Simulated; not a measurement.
# C3H5IO at 2 levels of theory: results, times and hardware

C3H5IO has 10 atoms, and is taken here with a charge of +1 and with spin multiplicity 2. A run at the PBE-QIDH/def2-SVP level (107 basis functions) needed 49 s, on 4 threads of an Arm Neoverse V1. Every run below took under a minute.

Neighbour distances: C–I 2.18 Å, C–O 1.69 to 1.74 Å, C–C 1.15 to 1.52 Å, C–H 0.99 to 1.18 Å. No bond of normal length joins C3H4IO and H, which come within 1.38 Å. The geometry need not be a minimum. Single point with forces, computed with an electronic-structure code. Settings: x2c-TZVPPall (254 functions); unrestricted. r²SCANh-D3(BJ) took 32 s on 4 threads of an Arm Neoverse V1. Result: energy −7307.80418 hartree.

Another geometry was used too. Neighbour distances: C–I 2.01 Å, C–O 1.54 to 1.68 Å, C–C 1.56 to 1.59 Å, C–H 0.79 to 1.32 Å. No bond of normal length joins C3H4IO and H, which come within 1.53 Å. The geometry need not be a minimum. Single point with forces, run with an electronic-structure code. Settings: def2-SVP (107 functions); unrestricted; core potential. PBE-QIDH (8 frozen orbitals) took 49 s on 4 threads of an Arm Neoverse V1. Result: energy −488.80057 hartree.

The PBE-QIDH/def2-SVP run was launched with `dft run in.yaml --threads 4 --pin off --events-out ev --progress --plain --max-ram 10444MiB`.

Each time is the wall time of a single run on a shared host, where other jobs can slow it. The program was a development build of December 2026, and later builds may differ in speed. Unless noted, its times include a search for a lower state from other starts. Results belong to these settings; their convergence is not shown here.
